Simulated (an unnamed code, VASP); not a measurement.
# How long does r²SCAN take for SnP4?

The system is a crystal of composition SnP4. A run at the r²SCAN level (5 atoms, 12×12×4 k mesh) took 48 s in the unnamed code, on 1 thread of an Intel Xeon at 2.5 GHz (Skylake/Cascade Lake).

Starting cell: 5 atoms, space group P-3m1, edges of 3.292, 3.292 and 11.922 Å, angles of 90°, 90° and 120°, 22.38 Å³ per atom. Relaxation of cell and atoms, run with VASP 6.6.1. Settings: plane waves to 600 eV with PAW (P, Sn_d); a 12×12×4 k mesh; no spin polarisation; PBE. Result: relaxed volume 22.33 Å³/atom, no gap.

A busy host probably lengthened the run of PBE.

The cell is the same as at the start above. Single point with forces and stress, run with the unnamed code. Settings: plane waves to 500 eV with PAW; a 12×12×4 k mesh; no spin polarisation. r²SCAN took 48 s on 1 thread of an Intel Xeon at 2.5 GHz (Skylake/Cascade Lake). Result: no gap, pressure −1.1 GPa, largest force 0.306 eV/Å.

The r²SCAN run was launched with `dft run input.yaml --threads 1 --pin off --max-ram 2560MiB --backend cpu --events-out ev --progress --plain --runs-dir out`.

Times are wall-clock times, each measured once on a shared host, where other jobs can slow it. The unnamed code was a development build of December 2026, and later builds may differ in speed. The results hold for the settings shown, and need not be converged.
